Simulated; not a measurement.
# How long does r²SCAN take for Zn2SbN3?

The system is a crystal of composition Zn2SbN3. A relaxation of cell and atoms at the r²SCAN+rVV10 level (6 atoms, 8×8×4 k mesh) took 68 s, on 2 threads of an Arm Neoverse V1. Every run below took under five minutes.

Starting cell: 6 atoms, space group P-4m2, edges of 3.032, 3.032 and 7.606 Å, angles of 90°, 11.65 Å³ per atom. Relaxation of cell and atoms, computed with an electronic-structure code. Settings: plane waves to 500 eV with PAW; an 8×8×4 k mesh; no spin polarisation. r²SCAN+rVV10 took 68 s on 2 threads of an Arm Neoverse V1. Result: relaxed volume 11.67 Å³/atom, no gap.

Starting cell: 6 atoms, space group P-4m2, edges of 3.285, 3.285 and 7.205 Å, angles of 90°, 12.96 Å³ per atom. Relaxation of cell and atoms, computed with an electronic-structure code. Settings: plane waves to 420 eV with PAW; a 6×6×4 k mesh; no spin polarisation. PBEsol took 52 s on 2 threads of an Arm Neoverse V1. Result: relaxed volume 11.65 Å³/atom, no gap.

The r²SCAN+rVV10 run was launched with `dft run input.yaml --threads 2 --pin off --max-ram 2211MiB --backend cpu --events-out ev --progress --plain --runs-dir out`.

Each time is the wall time of a single run on a shared host, where other jobs can slow it. The times of the program are those of a development build of December 2026. Results belong to these settings; their convergence is not shown here.
